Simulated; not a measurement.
# CuBN2H at 3 levels of theory: results, times and hardware

CuBN2H has 5 atoms, and is taken here as neutral and with spin multiplicity 2. A run at the CCSD(T)/def2-SVP level (78 basis functions) needed 47 s, on 1 thread of an Arm Neoverse V1. Every run below took under a minute.

Neighbour distances: Cu–N 1.80 Å, Cu–B 2.66 Å, B–N 1.32 to 1.34 Å, N–H 1.01 Å. Single points, computed with an electronic-structure code. Settings: unrestricted. Hardware for each run: 1 thread of an Arm Neoverse V1.
- PBE0 (def2-TZVPD, 168 functions; also forces): 17 s; energy −1775.09157 hartree, dipole 4.03 D
- MP2 (def2-TZVPP, 171 functions; 8 frozen orbitals): 50 s; energy −1774.44256 hartree, correlation energy −1.31063 hartree
- CCSD(T) (def2-SVP, 78 functions; 8 frozen orbitals): 47 s; energy −1773.50784 hartree, correlation energy −0.76630 hartree

No ratio to PBE0/def2-TZVPD is drawn for MP2/def2-TZVPP or CCSD(T)/def2-SVP, since the runs differ in settings. ⟨S²⟩ of the unrestricted determinant reaches 0.90, against 0.75 for a pure spin state.

The CCSD(T)/def2-SVP run was launched with `dft run input.yaml --threads 1 --pin off --max-ram 2610MiB --events-out events.jsonl --progress --plain --runs-dir runs`.

Times are wall-clock times, each measured once on a host shared with other jobs, which makes it rough. The program was a development build of December 2026, and later builds may differ in speed. Unless noted, its times include a search for a lower state from other starts. Results belong to these settings; their convergence is not shown here.
